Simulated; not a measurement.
# C3H7FGeO2: results and run times by method

C3H7FGeO2 (SMILES FCC1C[O][GeH2][O]1) has 14 atoms, and is taken here as neutral and with spin multiplicity 3, which need not be its ground state. A run at the PBE0/def2-SVPD level (223 basis functions) needed 29 s, on 4 threads of an Arm Neoverse V1. Every run below took under a minute.

Neighbour distances include: Ge–O 1.80 Å, C–F 1.39 Å, C–O 1.42 Å, C–C 1.52 to 1.56 Å. Single point, computed with an electronic-structure code. Settings: def2-SVPD (223 functions); unrestricted. PBE0 took 29 s on 4 threads of an Arm Neoverse V1. Result: energy −2444.44826 hartree.

Another geometry was used too. Neighbour distances include: Ge–O 1.78 to 1.79 Å, C–F 1.38 Å, C–O 1.40 to 1.41 Å, C–C 1.53 to 1.54 Å. Single point, computed with an electronic-structure code. Settings: def2-SVP (151 functions); unrestricted; no search from other starts. r²SCAN-D4 took 6.9 s on 4 threads of an Arm Neoverse V1. Result: energy −2444.88172 hartree.

The PBE0/def2-SVPD run was launched with `dft run input.yaml --threads 4 --pin off --max-ram 7830MiB --events-out events.jsonl --progress --plain --runs-dir runs`.

Each time is the wall time of a single run on a shared host, where other jobs can slow it. The times of the program are those of a development build of December 2026. Unless noted, its times include a search for a lower state from other starts. Results belong to these settings; their convergence is not shown here.
